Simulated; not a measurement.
# What r²SCAN and CCSD(T) cost for C3H10SeSi2

C3H10SeSi2 (SMILES C1C[Se][SiH2]C[SiH2]1) has 16 atoms, and is taken here as neutral and with spin multiplicity 1. A run at the CCSD(T)/def2-SVP level (160 basis functions) took 48 s, on 4 threads of an Arm Neoverse V1.

Neighbour distances include: Si–Se 2.31 Å, C–Se 2.00 Å, Si–C 1.89 to 1.91 Å, C–C 1.53 Å. Single points, computed with an electronic-structure code. Hardware for each run: 4 threads of an Arm Neoverse V1.
- PBE0 (def2-SVPD, 229 functions; also forces): 10 s; energy −3099.69403 hartree, HOMO–LUMO gap 6.18 eV, dipole 2.00 D
- MP2 (def2-TZVPP, 365 functions; 22 frozen orbitals): 15 s; energy −3098.28307 hartree, correlation energy −1.04135 hartree
- CCSD(T) (def2-SVP, 160 functions; 22 frozen orbitals): 48 s; energy −3097.56710 hartree, correlation energy −0.95796 hartree

No ratio to PBE0/def2-SVPD is drawn for MP2/def2-TZVPP or CCSD(T)/def2-SVP, since the runs differ in settings.

Another geometry was used too. Neighbour distances include: Si–Se 2.28 Å, C–Se 1.98 Å, Si–C 1.90 to 1.91 Å, C–C 1.52 Å. Single point, computed with an electronic-structure code. Settings: def2-SVP (160 functions); no search from other starts. r²SCAN-D4 took 3.6 s on 4 threads of an Arm Neoverse V1. Result: energy −3100.22383 hartree.

The CCSD(T)/def2-SVP run was launched with `dft run input.yaml --threads 4 --pin off --max-ram 7830MiB --events-out events.jsonl --progress --plain --runs-dir runs`.

Each time is the wall time of a single run on a host shared with other jobs, which makes it rough. The program was a development build of December 2026, and later builds may differ in speed. Unless noted, its times include a search for a lower state from other starts. The results hold for the settings shown, and need not be converged.
